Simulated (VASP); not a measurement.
Timings for V3NH4O8: PBE, r²SCAN and more

The system is a periodic cell of composition V3NH4O8. A run at the r²SCAN level (32 atoms, 5×3×3 k mesh) took 8.8 min in VASP, on one NVIDIA H100 GPU and 4 MPI ranks on an AMD EPYC 7R13 (Zen 3). Every run below took under ten minutes.

Cell: 32 atoms, space group P2_1/m, edges of 4.993, 8.418 and 7.858 Å, angles of 90°, 96.4° and 90°, 10.26 Å³ per atom. Single points with forces, stress and field gradients, run with VASP 6.6.1. Settings: a 5×3×3 k mesh; no spin polarisation.

Method  Basis                        Gap (eV)  Pressure (GPa)  Largest force (eV/Å)  Wall time  Hardware
PBE     PAW (H, N, O, V_sv), 520 eV  2.03      3.0             0.423                 8.0 min    1 × NVIDIA H100 + 1 MPI rank, AMD EPYC 7R13 (Zen 3)
PBEsol  PAW (H, N, O, V_sv), 520 eV  2.01      −1.4            0.325                 4.6 min    1 × NVIDIA H100 + 1 MPI rank, Intel Xeon Platinum 8481C (Sapphire Rapids)
r²SCAN  PAW (H, N, O, V_sv), 580 eV  2.32      −1.5            0.349                 8.8 min    1 × NVIDIA H100 + 4 MPI ranks, AMD EPYC 7R13 (Zen 3)

No ratio to PBE is drawn for r²SCAN, since the runs differ in hardware and settings. The time of r²SCAN includes a first step with PBE, which took 4.5 min. A busy host probably lengthened the run of PBE.

Each step of the r²SCAN run was launched with:
    mpirun -np 4 vasp_std > vasp.out

Times are wall-clock times, each measured once on a shared host, where other jobs can slow it. Other jobs may have used the GPU too. Gaps are read on the k mesh, which can miss the band edges. The results hold for the settings shown, and need not be converged.
